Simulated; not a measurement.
# How long does MP2 take for C4H12Ni?

C4H12Ni has 17 atoms, and is taken here with a charge of −2 and with spin multiplicity 3, which need not be its ground state. A run at the MP2/def2-TZVPD level (304 basis functions) needed 42 s, on 4 threads of an Intel Xeon 6975P-C (Granite Rapids), building on an earlier run. Every run below took under five minutes.

Neighbour distances: Ni–C 2.00 Å, C–H 1.12 Å. Single points, run with an electronic-structure code. Settings: def2-TZVPD (304 functions); unrestricted; no search from other starts; started from an earlier run. Each run used 4 threads of an Intel Xeon 6975P-C (Granite Rapids).

| Method | Energy (hartree) | Correlation energy (hartree) | Wall time | Notes |
| --- | --- | --- | --- | --- |
| BLYP-D4 | −1667.87042 | – | 18 s |  |
| PBE-D4 | −1667.39863 | – | 19 s |  |
| r²SCAN-D4 | −1667.74013 | – | 31 s |  |
| HF | −1665.04122 | – | 27 s |  |
| LC-ωPBE | −1667.51992 | – | 50 s |  |
| PBE0-D4 | −1667.39884 | – | 40 s |  |
| ωB97M-V | −1667.61386 | – | 3.8 min |  |
| PBE-QIDH | −1667.14812 | – | 43 s | 9 frozen orbitals |
| MP2 | −1666.43475 | −1.39351 | 42 s | 9 frozen orbitals |

No ratio to PBE-D4 is drawn for the higher levels, because of a start from an earlier run. The highest filled level lies above zero in at least one run, where the extra charge is then held only by the finite basis.

The MP2 run was launched with `dft run in.yaml --threads 4 --pin off --events-out ev --progress --plain --max-ram 8704MiB`.

Each time is the wall time of a single run on a shared host, where other jobs can slow it. The program was a development build of December 2026, and later builds may differ in speed. Results belong to these settings; their convergence is not shown here.
